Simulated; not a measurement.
# C2H7O2Ta at 11 levels of theory: results, times and hardware

C2H7O2Ta (SMILES [CH3][Ta]([CH3])(=[O])[OH]) has 12 atoms, and is taken here as neutral and with spin multiplicity 1. A run at the CCSD(T)/def2-TZVPP level (278 basis functions) needed 2.1 min, on 4 threads of an AMD EPYC 9R45 (Zen 5).

Neighbour distances: Ta–O 1.72 to 1.91 Å, Ta–C 2.16 Å, O–H 0.96 Å, C–H 1.09 to 1.10 Å. Single points, computed with an electronic-structure code. Settings: core potential. Each run used 4 threads of an AMD EPYC 9R45 (Zen 5).

| Method | Basis | Energy (hartree) | Correlation energy (hartree) | HOMO–LUMO gap (eV) | Dipole (D) | Wall time | Notes |
| --- | --- | --- | --- | --- | --- | --- | --- |
| BLYP-D4 | def2-TZVPP (278 functions) | −288.06923 | – | 4.35 | – | 1.0 s |  |
| revPBE-D4 | def2-TZVPP (278 functions) | −288.14701 | – | 4.42 | – | 1.0 s |  |
| B97M-V | def2-TZVPP (278 functions) | −288.08993 | – | 4.98 | – | 3.7 s |  |
| r²SCAN-D4 | def2-TZVPP (278 functions) | −288.04286 | – | 4.90 | 4.15 | 2.0 s | also forces |
| BHLYP-D4 | def2-TZVPP (278 functions) | −287.87944 | – | 8.97 | – | 1.4 s |  |
| HSE06-D4 | def2-TZVPP (278 functions) | −287.84559 | – | 5.88 | – | 1.4 s |  |
| PBE0-D4 | def2-TZVPP (278 functions) | −287.85878 | – | 6.67 | – | 1.4 s |  |
| PBE-QIDH | def2-TZVPP (278 functions) | −287.73277 | – | – | – | 2.7 s | 4 frozen orbitals |
| MP2 | def2-QZVPP (519 functions) | −287.52992 | −1.37298 | – | – | 8.5 s | 4 frozen orbitals |
| RPA@PBE | def2-TZVPP (278 functions) | −287.99416 | −1.92686 | – | – | 2.9 s | 4 frozen orbitals |
| CCSD(T) | def2-TZVPP (278 functions) | −287.46527 | −1.32023 | – | – | 2.1 min | 4 frozen orbitals |

On like hardware and at like settings, PBE-QIDH/def2-TZVPP took about 2.7 times as long as BLYP-D4/def2-TZVPP, RPA@PBE/def2-TZVPP about 2.9 times and CCSD(T)/def2-TZVPP about 130 times. No ratio to BLYP-D4/def2-TZVPP is drawn for r²SCAN-D4/def2-TZVPP or MP2/def2-QZVPP, since the runs differ in settings.

The CCSD(T)/def2-TZVPP run was launched with `dft run in.yaml --threads 4 --pin off --events-out ev --progress --plain --max-ram 11315MiB`.

Each time is the wall time of a single run on a host shared with other jobs, which makes it rough. The program was a development build of December 2026, and later builds may differ in speed. Unless noted, its times include a search for a lower state from other starts. The results hold for the settings shown, and need not be converged.
